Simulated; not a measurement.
# CHAlSeSn at 2 levels of theory: results, times and hardware

CHAlSeSn has 5 atoms, and is taken here as neutral and with spin multiplicity 1. A run at the r²SCAN-D4/def2-SVP level (95 basis functions) needed 3.6 s, on 1 thread of an Arm Neoverse V1. Every run below took under ten seconds.

Neighbour distances include: Sn–Se 2.63 Å, Sn–C 2.09 Å, Al–Se 2.36 Å, Al–C 1.90 Å. Single points, computed with an electronic-structure code. Each one ran with 1 thread of an Arm Neoverse V1.
- r²SCAN-D4 (def2-SVP, 95 functions; no search from other starts; core potential): 3.6 s; energy −2896.56163 hartree
- HF (STO-3G, 60 functions): 1.2 s; energy −8613.76789 hartree

No cost ratio is given, since the runs differ in settings.

The r²SCAN-D4/def2-SVP run was launched with `dft run input.yaml --threads 1 --pin off --max-ram 2610MiB --events-out events.jsonl --progress --plain --runs-dir runs`.

Each time is the wall time of a single run on a host shared with other jobs, which makes it rough. The times of the program are those of a development build of December 2026. Unless noted, its times include a search for a lower state from other starts. The results hold for the settings shown, and need not be converged.
